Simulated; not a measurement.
# What PBE and CCSD(T) cost for Si2NH9O

Si2NH9O has 13 atoms, and is taken here as neutral and with spin multiplicity 1. A run at the CCSD(T)/def2-TZVPP level (272 basis functions) needed 60 s, on 8 threads of an Intel Xeon Platinum 8259CL (Cascade Lake). Every run below took under five minutes.

Neighbour distances include: Si–O 1.65 Å, Si–N 1.70 Å, Si–H 1.48 to 1.49 Å, O–H 0.96 Å. No bond of normal length joins SiNH5O and SiH4, which come within 3.01 Å. The geometry need not be a minimum. Single points, computed with an electronic-structure code. Each run used 8 threads of an Intel Xeon Platinum 8259CL (Cascade Lake).

| Method | Basis | Energy (hartree) | Correlation energy (hartree) | HOMO–LUMO gap (eV) | Wall time | Notes |
| --- | --- | --- | --- | --- | --- | --- |
| BLYP-D4 | def2-TZVPP (272 functions) | −714.47364 | – | – | 1.4 s |  |
| PBE-D4 | def2-TZVPP (272 functions) | −714.04650 | – | – | 1.4 s |  |
| B97M-V | def2-TZVPP (272 functions) | −714.32739 | – | – | 3.6 s |  |
| r²SCAN-D4 | def2-TZVPP (272 functions) | −714.38447 | – | – | 2.4 s |  |
| HF | STO-3G (37 functions) | −704.01574 | – | – | 0.15 s |  |
| B3LYP-D4 | def2-TZVPP (272 functions) | −714.57927 | – | – | 2.1 s |  |
| PBE0-D4 | def2-TZVPP (272 functions) | −714.11603 | – | 8.22 | 2.1 s |  |
| ωB97M-V | def2-TZVPP (272 functions) | −714.39954 | – | – | 4.3 s |  |
| B2PLYP | def2-TZVPP (272 functions) | −714.17092 | – | – | 3.4 s | 12 frozen orbitals |
| MP2 | def2-QZVPP (524 functions) | −713.38195 | −0.78793 | – | 13 s | 12 frozen orbitals |
| RPA@PBE | def2-TZVPP (272 functions) | −713.78520 | −1.27395 | – | 3.2 s | 12 frozen orbitals |
| CCSD(T) | def2-TZVPP (272 functions) | −713.38107 | −0.81284 | – | 60 s | 12 frozen orbitals |

With matching settings and hardware, B2PLYP/def2-TZVPP took about 2.4 times as long as PBE-D4/def2-TZVPP, RPA@PBE/def2-TZVPP about 2.3 times and CCSD(T)/def2-TZVPP about 43 times. No ratio to PBE-D4/def2-TZVPP is drawn for MP2/def2-QZVPP, since the runs differ in settings.

The CCSD(T)/def2-TZVPP run was launched with `dft run in.yaml --threads 8 --pin off --events-out ev --progress --plain --max-ram 19148MiB`.

Times are wall-clock times, each measured once on a host shared with other jobs, which makes it rough. The times of the program are those of a development build of December 2026. Unless noted, its times include a search for a lower state from other starts. The results hold for the settings shown, and need not be converged.
